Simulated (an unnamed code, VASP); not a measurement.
# Rb2LiSbF6 at 2 levels of theory: results, times and hardware

The system is a crystal of composition Rb2LiSbF6. A run at the r²SCAN level (10 atoms, 4×4×4 k mesh) needed 2.3 min in VASP, with 1 MPI rank on an Intel Xeon 6975P-C (Granite Rapids).

Starting cell: 10 atoms, space group Fm-3m, edges of 6.192 Å, angles of 60°, 16.79 Å³ per atom. Relaxation of cell and atoms, computed with the unnamed code. Settings: plane waves to 420 eV with PAW; a 6×6×6 k mesh; no spin polarisation; PBE. Result: relaxed volume 16.80 Å³/atom, gap 4.23 eV.

Another cell: 10 atoms, space group Fm-3m, edges of 6.064 Å, angles of 60°, 15.77 Å³ per atom. Single point with forces, stress and fields on a grid, run with VASP 6.6.1. Settings: plane waves to 520 eV with PAW (F, Li_sv, Rb_sv, Sb); a 4×4×4 k mesh; no spin polarisation. r²SCAN took 2.3 min with 1 MPI rank on an Intel Xeon 6975P-C (Granite Rapids). Result: gap 4.61 eV, largest force 0.052 eV/Å.

The time of r²SCAN includes a first step with PBE, which took 33 s.

Each step of the r²SCAN run was launched with `mpirun -np 1 vasp_std > vasp.out`.

Each time is the wall time of a single run on a host shared with other jobs, which makes it rough. The unnamed code was a development build of December 2026. Gaps are read on the k mesh, which can miss the band edges. Results belong to these settings; their convergence is not shown here.
